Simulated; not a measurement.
# What PBEsol and HSE06 cost for GeSi5O12

The system is a periodic cell of composition GeSi5O12. A run at the HSE06 level (72 atoms, 1×1×1 shifted k mesh) needed 42 s, on one NVIDIA H100 GPU and 2 threads of an AMD EPYC 7R13 (Zen 3). Every run below took under a minute.

Cell: 72 atoms, space group P1, edges of 9.914, 9.914 and 10.965 Å, angles of 90°, 90° and 120°, 12.96 Å³ per atom. Single points with forces, populations, fields on a grid and analysis of states, run with an electronic-structure code. Settings: plane waves to 420 eV with PAW; a 1×1×1 shifted k mesh; no spin polarisation; symmetry off. Each one ran with one NVIDIA H100 GPU and 2 threads of an AMD EPYC 7R13 (Zen 3).

| Method | Gap (eV) | Largest force (eV/Å) | Wall time | Notes |
| --- | --- | --- | --- | --- |
| PBEsol | 3.59 | 32.361 | 8.3 s | also stress |
| HSE06 | 5.47 | 33.225 | 42 s |  |

No cost ratio is given, since the runs differ in settings. The gap is 1.88 eV wider with HSE06 than with PBEsol. The forces show that the atoms are well away from equilibrium.

The HSE06 run was launched with `dft run in.yaml --threads 2 --pin off --max-ram 20900MiB --runs-dir r --events-out ev --progress --plain --backend cuda --devices 0, --max-vram 18GiB`.

Each time is the wall time of a single run on a host shared with other jobs, which makes it rough. Other jobs may have used the GPU too. The times of the program are those of a development build of December 2026. Gaps are read on the k mesh, which can miss the band edges. The 1×1×1 mesh is coarse, and a denser one would cost more. Results belong to these settings; their convergence is not shown here.
